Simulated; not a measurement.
# C6H18Cl3CrN2 at 6 levels of theory: results, times and hardware

C6H18Cl3CrN2 has 30 atoms, and is taken here with a charge of −1 and with spin multiplicity 5, which need not be its ground state. A run at the PBE-QIDH/def2-TZVP level (512 basis functions) needed 6.0 s, on one NVIDIA H100 GPU and 2 threads of an AMD EPYC 7R13 (Zen 3), building on an earlier run. Every run below took under ten seconds.

Neighbour distances: Cr–Cl 2.25 to 2.29 Å, Cr–N 2.18 Å, C–N 1.48 Å, C–H 1.10 to 1.11 Å. Single points, computed with an electronic-structure code. Settings: def2-TZVP (512 functions); unrestricted; no search from other starts; density fitting. Hardware for each run: one NVIDIA H100 GPU and 2 threads of an AMD EPYC 7R13 (Zen 3).

| Method | Energy (hartree) | Wall time | Notes |
| --- | --- | --- | --- |
| PBE-D4 | −2773.24876 | 4.7 s | started from an earlier run |
| r²SCAN-D4 | −2774.18639 | 4.7 s | started from an earlier run |
| CAM-B3LYP-D4 | −2774.43019 | 4.5 s | started from an earlier run |
| HSE06-D4 | −2773.37993 | 4.1 s | started from an earlier run |
| PBE0-D4 | −2773.43483 | 7.0 s |  |
| PBE-QIDH | −2772.94864 | 6.0 s | 28 frozen orbitals; started from an earlier run |

No ratio to PBE-D4 is drawn for the higher levels, because of different settings or a start from an earlier run. The highest filled level lies above zero in at least one run, where the extra charge is then held only by the finite basis.

The PBE-QIDH run was launched with `dft run in.yaml --threads 2 --pin off --events-out ev --progress --plain --max-ram 20480MiB --backend cuda --devices 0, --max-vram 18GiB`.

Times are wall-clock times, each measured once on a shared host, where other jobs can slow it. Other jobs may have used the GPU too. The times of the program are those of a development build of December 2026. Results belong to these settings; their convergence is not shown here.
